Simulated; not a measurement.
# GaBHF at 12 levels of theory: results, times and hardware

GaBHF has 4 atoms, and is taken here with a charge of +1 and with spin multiplicity 2. A run at the CCSDT(Q)/cc-pVDZ level (60 basis functions) finished in 59 s, on 1 thread of an Arm Neoverse V2.

Neighbour distances: Ga–F 1.73 Å, Ga–B 1.91 Å, B–H 1.18 Å. Single points, computed with an electronic-structure code. Settings: cc-pVDZ (60 functions); unrestricted. Hardware for each run: 1 thread of an Arm Neoverse V2.

| Method | Energy (hartree) | Correlation energy (hartree) | Wall time | Notes |
| --- | --- | --- | --- | --- |
| PBE | −2049.31227 | – | 3.4 s |  |
| revPBE | −2049.56626 | – | 3.8 s |  |
| r²SCAN | −2049.67047 | – | 9.5 s |  |
| HF | −2047.59483 | – | 2.9 s |  |
| B3LYP | −2049.79358 | – | 2.5 s |  |
| PBE0 | −2049.35607 | – | 2.6 s |  |
| ωB97M-V | −2049.59958 | – | 13 s |  |
| B2PLYP | −2049.22804 | – | 7.0 s | 16 frozen orbitals |
| MP2 | −2047.89745 | −0.30260 | 7.5 s | 11 frozen orbitals; also forces |
| RPA@PBE | −2048.03152 | −0.48149 | 5.5 s | 16 frozen orbitals |
| CCSD(T) | −2047.90662 | −0.31179 | 12 s | 16 frozen orbitals |
| CCSDT(Q) | −2047.90836 | −0.31352 | 59 s | 16 frozen orbitals |

No ratio to PBE is drawn for the higher levels, because of different settings or searches for a lower state. CCSDT(Q) lies 1.74 millihartree below CCSD(T).

The CCSDT(Q) run was launched with `dft run in.yaml --threads 1 --pin off --events-out ev --progress --plain --max-ram 2393MiB`.

Times are wall-clock times, each measured once on a host shared with other jobs, which makes it rough. The times of the program are those of a development build of December 2026. Unless noted, its times include a search for a lower state from other starts. The results hold for the settings shown, and need not be converged.
